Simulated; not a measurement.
# How long does CCSD(T) take for C4H10Cd?

C4H10Cd (SMILES C[CH2][Cd][CH2]C) has 15 atoms, and is taken here as neutral and with spin multiplicity 1. A run at the CCSD(T)/def2-TZVPP level (320 basis functions) took 14 s, on one NVIDIA H100 GPU and 2 threads of an AMD EPYC 7R13 (Zen 3). Every run below took under a minute.

Neighbour distances: Cd–C 2.13 Å, C–C 1.53 Å, C–H 1.09 to 1.10 Å. Single points, run with an electronic-structure code. Settings: core potential.

| Method | Basis | Energy (hartree) | Correlation energy (hartree) | HOMO–LUMO gap (eV) | Dipole (D) | Wall time | Hardware | Notes |
| --- | --- | --- | --- | --- | --- | --- | --- | --- |
| LDA | def2-TZVPP (320 functions) | −324.42635 | – | 4.28 | – | 3.3 s | 1 × NVIDIA H100 + 2 threads, AMD EPYC 7R13 (Zen 3) |  |
| BLYP-D4 | def2-TZVPP (320 functions) | −326.12369 | – | 4.21 | – | 2.6 s | 1 × NVIDIA H100 + 2 threads, AMD EPYC 7R13 (Zen 3) |  |
| B97M-V | def2-TZVPP (320 functions) | −326.23866 | – | 4.51 | – | 4.8 s | 1 × NVIDIA H100 + 2 threads, AMD EPYC 7R13 (Zen 3) |  |
| r²SCAN-D4 | def2-TZVPP (320 functions) | −326.19930 | – | 4.83 | 0.14 | 3.8 s | 1 × NVIDIA H100 + 2 threads, AMD EPYC 7R13 (Zen 3) | also forces |
| HF | def2-mTZVP (139 functions) | −324.14554 | – | – | – | 0.86 s | 2 threads, AMD EPYC 7R13 (Zen 3) | density fitting |
| HSE06-D4 | def2-TZVPP (320 functions) | −326.03113 | – | 5.31 | – | 4.9 s | 1 × NVIDIA H100 + 2 threads, AMD EPYC 7R13 (Zen 3) |  |
| PBE0-D4 | def2-TZVPP (320 functions) | −326.04318 | – | 6.06 | – | 3.1 s | 1 × NVIDIA H100 + 2 threads, AMD EPYC 7R13 (Zen 3) |  |
| r²SCAN0-D4 | def2-TZVPP (320 functions) | −326.14890 | – | 6.38 | – | 4.6 s | 1 × NVIDIA H100 + 2 threads, AMD EPYC 7R13 (Zen 3) |  |
| PBE-QIDH | def2-TZVPP (320 functions) | −325.96987 | – | – | – | 3.1 s | 1 × NVIDIA H100 + 2 threads, AMD EPYC 7R13 (Zen 3) | 4 frozen orbitals |
| MP2 | def2-QZVPP (616 functions) | −325.76099 | −1.57792 | – | – | 7.0 s | 1 × NVIDIA H100 + 2 threads, AMD EPYC 7R13 (Zen 3) | 4 frozen orbitals |
| RPA@PBE | def2-TZVPP (320 functions) | −326.30181 | −2.18712 | – | – | 5.5 s | 1 × NVIDIA H100 + 2 threads, AMD EPYC 7R13 (Zen 3) | 4 frozen orbitals |
| CCSD(T) | def2-TZVPP (320 functions) | −325.68708 | −1.51435 | – | – | 14 s | 1 × NVIDIA H100 + 2 threads, AMD EPYC 7R13 (Zen 3) | 4 frozen orbitals |

No ratio to LDA/def2-TZVPP is drawn for the higher levels, because of different settings or a GPU on a shared host.

The CCSD(T)/def2-TZVPP run was launched with `dft run in.yaml --threads 2 --pin off --events-out ev --progress --plain --max-ram 22528MiB --backend cuda --devices 0, --max-vram 18GiB`.

Times are wall-clock times, each measured once on a shared host, where other jobs can slow it. Other jobs may have used the GPU too. The times of the program are those of a development build of December 2026. Unless noted, its times include a search for a lower state from other starts. The results hold for the settings shown, and need not be converged.
